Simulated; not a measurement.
The cost of calculations on W17S37

The system is a supercell of composition W17S37 with a charge of −1 per cell. A run at the HSE06 level (54 atoms, 1×1×1 shifted k mesh) needed 10 min, on 8 threads of an Arm Neoverse V1, building on an earlier run.

Cell: 54 atoms, edges of 9.381, 9.381 and 12.165 Å, angles of 90°, 90° and 120°, 17.17 Å³ per atom. Single points with forces, computed with an electronic-structure code. Settings: a 1×1×1 shifted k mesh; spin-polarised; total moment held. Each one ran with 8 threads of an Arm Neoverse V1.

Method  Basis                         Gap (eV)  Largest force (eV/Å)  Net moment (μB)  Wall time  Notes
PBE     PAW (an earlier set), 550 eV  0.20      0.030                 1.00             41 s
r²SCAN  PAW (an earlier set), 500 eV  0.37      0.326                 1.00             74 s
HSE06   PAW (an earlier set), 420 eV  –         0.563                 –                10 min     started from an earlier run; also populations, field gradients and analysis of states

No ratio to PBE is drawn for r²SCAN or HSE06, since the runs differ in settings. At one k point in this cell, the results of HSE06 may be off.

The HSE06 run was launched with:
    dft run input.yaml --threads 8 --pin off --max-ram 18841MiB --backend cpu --events-out ev --progress --plain --runs-dir out

Times are wall-clock times, each measured once on a host shared with other jobs, which makes it rough. The times of the program are those of a development build of December 2026. With spin, its times can include a search for a lower state. Gaps lie between the cell's highest filled and lowest empty level on the k mesh. The 1×1×1 mesh is coarse, and a denser one would cost more. Results belong to these settings; their convergence is not shown here.
